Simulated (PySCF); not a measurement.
# Timings for C6H3F11: mPW1PW91 and PBE0

C6H3F11 (SMILES FC(F)C(F)(F)C(F)(F)CC(F)(F)C(F)(F)F) has 20 atoms, and is taken here as neutral and with spin multiplicity 1. An NMR calculation at the PBE0/6-31G* level (244 basis functions) finished in 86 s in PySCF, on 1 thread of an Arm Neoverse V2. Every run below took under five minutes.

Neighbour distances: C–F 1.32 to 1.35 Å, C–C 1.53 to 1.56 Å, C–H 1.09 to 1.10 Å. NMR calculations, run with PySCF 2.14.0 (with in-house routines). Settings: 6-31G* (244 functions); density fitting. Each run used 1 thread of an Arm Neoverse V2.
- PBE0 (also field gradients and fields on a grid): 86 s; mean C shielding 93.3 ppm, mean H shielding 28.36 ppm, HOMO–LUMO gap 10.70 eV
- mPW1PW91: 68 s; mean C shielding 92.9 ppm, mean H shielding 28.40 ppm, HOMO–LUMO gap 10.74 eV

No ratio is drawn from the two times, since the runs differ in settings.

Each time is the wall time of a single run on a host shared with other jobs, which makes it rough. The results hold for the settings shown, and need not be converged.
